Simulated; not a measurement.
# Timings for C6H7N3: r²SCAN, CCSD(T) and more

C6H7N3 (SMILES N#CCCn1ccnc1) has 16 atoms, and is taken here as neutral and with spin multiplicity 1. A run at the CCSD(T)/def2-SVP level (161 basis functions) took 68 s, on 4 threads of an Arm Neoverse V1. Every run below took under five minutes.

Neighbour distances: C–N 1.16 to 1.44 Å, C–C 1.38 to 1.54 Å, C–H 1.09 to 1.10 Å. Single points, computed with an electronic-structure code. Each run used 4 threads of an Arm Neoverse V1.

| Method | Basis | Energy (hartree) | Correlation energy (hartree) | Wall time | Notes |
| --- | --- | --- | --- | --- | --- |
| MP2 | def2-TZVPP (377 functions) | −396.30395 | −1.55133 | 15 s | 9 frozen orbitals |
| CCSD(T) | def2-SVP (161 functions) | −395.68501 | −1.37435 | 68 s | 9 frozen orbitals |

No ratio is drawn from the two times, since the runs differ in settings.

Another geometry was used too. Neighbour distances: C–N 1.14 to 1.43 Å, C–C 1.36 to 1.54 Å, C–H 1.07 to 1.09 Å. Single point, computed with an electronic-structure code. Settings: def2-SVP (161 functions); no search from other starts. r²SCAN-D4 took 2.8 s on 4 threads of an Arm Neoverse V1. Result: energy −396.55804 hartree.

The CCSD(T)/def2-SVP run was launched with `dft run input.yaml --threads 4 --pin off --max-ram 7830MiB --events-out events.jsonl --progress --plain --runs-dir runs`.

Times are wall-clock times, each measured once on a shared host, where other jobs can slow it. The times of the program are those of a development build of December 2026. Unless noted, its times include a search for a lower state from other starts. Results belong to these settings; their convergence is not shown here.
